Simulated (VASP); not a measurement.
# Timings for Ti3Sn: LDA, r²SCAN and more

The system is a crystal of composition Ti3Sn. A relaxation of cell and atoms at the r²SCAN level (4 atoms, 5×5×5 k mesh) finished in 4.6 min in VASP, with 1 MPI rank on an Intel Xeon.

Starting cell: 4 atoms, space group Fm-3m, edges of 4.674 Å, angles of 60°, 18.05 Å³ per atom. Relaxations of cell and atoms, computed with VASP 6.6.1. Settings: no spin polarisation.

| Method | Basis | k mesh | Relaxed volume (Å³/atom) | Gap (eV) | Wall time | Hardware |
| --- | --- | --- | --- | --- | --- | --- |
| LDA | PAW (Sn_d, Ti_sv), 500 eV | 11×11×11 | 16.70 | none | 5.0 min | 1 MPI rank, AMD EPYC (Zen 5) |
| PBEsol | PAW (Sn_d, Ti_sv), 500 eV | 11×11×11 | 17.23 | none | 6.0 min | 1 MPI rank, AMD EPYC (Zen 5) |
| r²SCAN | PAW (Sn_d, Ti_sv), 550 eV | 5×5×5 | 17.77 | none | 4.6 min | 1 MPI rank, Intel Xeon |

No ratio to LDA is drawn for r²SCAN, since the runs differ in hardware and settings. The time of r²SCAN includes a first relaxation with PBE, which took 48 s.

Each step of the r²SCAN run was launched with `mpirun -np 1 vasp_std > vasp.out`.

Times are wall-clock times, each measured once on a shared host, where other jobs can slow it. Results belong to these settings; their convergence is not shown here.
